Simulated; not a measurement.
# How long does CCSD(T) take for C3H11FSi3?

C3H11FSi3 has 18 atoms, and is taken here as neutral and with spin multiplicity 1. A run at the CCSD(T)/def2-SVP level (165 basis functions) took 45 s, on 4 threads of an Arm Neoverse V1. Every run below took under a minute.

Neighbour distances include: Si–Si 2.64 Å, Si–F 1.65 Å, Si–C 1.86 to 1.93 Å, Si–H 1.50 to 1.51 Å. Single points, computed with an electronic-structure code. Hardware for each run: 4 threads of an Arm Neoverse V1.
- MP2 (def2-TZVPP, 404 functions; 19 frozen orbitals): 15 s; energy −1087.60077 hartree, correlation energy −1.14039 hartree
- CCSD(T) (def2-SVP, 165 functions; 19 frozen orbitals): 45 s; energy −1086.90428 hartree, correlation energy −1.01499 hartree

No cost ratio is given, since the runs differ in settings.

Another geometry was used too. Neighbour distances include: Si–Si 2.77 Å, Si–F 1.62 Å, Si–C 1.88 to 1.93 Å, Si–H 1.46 to 1.47 Å. Single point, computed with an electronic-structure code. Settings: def2-SVP (165 functions); no search from other starts. r²SCAN-D4 took 2.8 s on 4 threads of an Arm Neoverse V1. Result: energy −1088.70664 hartree.

The CCSD(T)/def2-SVP run was launched with `dft run input.yaml --threads 4 --pin off --max-ram 7830MiB --events-out events.jsonl --progress --plain --runs-dir runs`.

Times are wall-clock times, each measured once on a host shared with other jobs, which makes it rough. The times of the program are those of a development build of December 2026. Unless noted, its times include a search for a lower state from other starts. The results hold for the settings shown, and need not be converged.
